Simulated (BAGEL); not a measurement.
# CH6NPSi at 3 levels of theory: results, times and hardware

CH6NPSi (SMILES N=C[SiH2]P) has 10 atoms, and is taken here as neutral and with spin multiplicity 1. A run at the B3LYP/6-31G* level (76 basis functions) needed 13 s in BAGEL, on 1 thread of an Arm Neoverse N1.

Neighbour distances include: Si–P 2.24 Å, Si–C 1.92 Å, C–N 1.26 Å, P–H 1.39 Å. Single points, computed with BAGEL 1.2.2. Settings: 6-31G* (76 functions); density fitting with qzvpp-jkfit. Each run used 1 thread of an Arm Neoverse N1.
- HF: 2.5 s; energy −725.40558 hartree, HOMO–LUMO gap 13.09 eV, dipole 2.38 D
- B3LYP: 13 s; energy −727.26958 hartree, HOMO–LUMO gap 5.70 eV, dipole 2.06 D
- PBE0: 13 s; energy −726.86343 hartree, HOMO–LUMO gap 6.14 eV, dipole 2.11 D

No ratio to HF is drawn for B3LYP or PBE0, because of a very short run.

The B3LYP run was launched with `BAGEL_NUM_THREADS=1 BAGEL input.json > input.out`.

Each time is the wall time of a single run on a shared host, where other jobs can slow it. The results hold for the settings shown, and need not be converged.
